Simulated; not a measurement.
Zn15Sn16BiP32 at 2 levels of theory: results, times and hardware

The system is a supercell of composition Zn15Sn16BiP32 with a charge of +3 per cell. A run at the HSE06 level (64 atoms, 1×1×1 shifted k mesh) took 42 s, on one NVIDIA GB300 GPU and 8 threads of an Arm Neoverse V2. Every run below took under a minute.

Cell: 64 atoms, edges of 11.244, 11.244 and 11.281 Å, angles of 90°, 22.28 Å³ per atom. Single point with forces, populations and analysis of states, run with an electronic-structure code. Settings: plane waves to 420 eV with PAW; a 1×1×1 shifted k mesh; no spin polarisation; symmetry off. HSE06 took 42 s on one NVIDIA GB300 GPU and 8 threads of an Arm Neoverse V2. Result: gap 0.92 eV, largest force 0.470 eV/Å.

Starting cell: 64 atoms, edges of 11.244, 11.244 and 11.281 Å, angles of 90°, 22.28 Å³ per atom. Its atoms' positions may differ from those above. Relaxation of the atoms, run with an electronic-structure code. Further output: populations. Settings: plane waves to 420 eV with PAW; a 1×1×1 shifted k mesh; no spin polarisation; symmetry off. PBEsol took 8.3 s on one NVIDIA GB300 GPU and 8 threads of an Arm Neoverse V2. Result: gap 0.30 eV.

The HSE06 run was launched with:
    dft run in.yaml --threads 8 --pin off --max-ram 118750MiB --runs-dir r --events-out ev --progress --plain --backend cuda --devices 0,

Each time is the wall time of a single run on a shared host, where other jobs can slow it. Other jobs may have used the GPU too. The program was a development build of December 2026, and later builds may differ in speed. Gaps lie between the cell's highest filled and lowest empty level on the k mesh. The results hold for the settings shown, and need not be converged.
